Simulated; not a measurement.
# The cost of calculations on C2H2SiSn

C2H2SiSn (SMILES [CH2]1[C]2=[Si]=[Sn]12) has 6 atoms, and is taken here as neutral and with spin multiplicity 3, which need not be its ground state. A run at the PBE0/def2-TZVPD level (191 basis functions) finished in 15 s, on 2 threads of an Arm Neoverse V1. Every run below took under a minute.

Neighbour distances include: Sn–Si 2.71 Å, Sn–C 2.25 to 2.48 Å, Si–C 1.73 Å, C–C 1.39 Å. Single point, run with an electronic-structure code. Settings: def2-TZVPD (191 functions); unrestricted; core potential. PBE0 took 15 s on 2 threads of an Arm Neoverse V1. Result: energy −580.90922 hartree.

Another geometry was used too. Neighbour distances include: Sn–Si 2.66 Å, Sn–C 2.28 to 2.39 Å, Si–C 1.77 Å, C–C 1.39 Å. Single point, run with an electronic-structure code. Settings: def2-SVP (82 functions); unrestricted; no search from other starts; core potential. r²SCAN-D4 took 3.9 s on 2 threads of an Arm Neoverse V1. Result: energy −580.92843 hartree.

The PBE0/def2-TZVPD run was launched with `dft run input.yaml --threads 2 --pin off --max-ram 4350MiB --events-out events.jsonl --progress --plain --runs-dir runs`.

Each time is the wall time of a single run on a host shared with other jobs, which makes it rough. The times of the program are those of a development build of December 2026. Unless noted, its times include a search for a lower state from other starts. Results belong to these settings; their convergence is not shown here.
